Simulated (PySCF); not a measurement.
# How long does PBE0 take for C3H10NP2?

C3H10NP2 has 16 atoms, and is taken here with a charge of −1 and with spin multiplicity 1. An NMR calculation at the PBE0/pcSseg-1 level (166 basis functions) finished in 24 s in PySCF, on 1 thread of an Arm Neoverse V1.

Neighbour distances: P–N 1.75 Å, C–P 1.79 Å, C–N 1.48 to 1.53 Å, C–H 1.06 to 1.21 Å. No bond of normal length joins C3H8NP2, H and H, which come within 1.83 Å. TDDFT calculation with polarisability, computed with PySCF 2.14.0 (with in-house routines). Settings: def2-SVPD (208 functions); density fitting. CAM-B3LYP (5 singlets and 2 triplets) took 36 s on 1 thread of an Arm Neoverse V1. Result: lowest singlet excitation 1.79 eV, HOMO–LUMO gap 4.38 eV.

The geometry is the same as above. NMR calculation with field gradients and a triplet excitation, computed with PySCF 2.14.0 (with in-house routines). Settings: pcSseg-1 (166 functions); density fitting. PBE0 took 24 s on 1 thread of an Arm Neoverse V1. Result: mean C shielding 123.5 ppm, mean H shielding 26.67 ppm, HOMO–LUMO gap 2.38 eV.

Each time is the wall time of a single run on a host shared with other jobs, which makes it rough. Results belong to these settings; their convergence is not shown here.
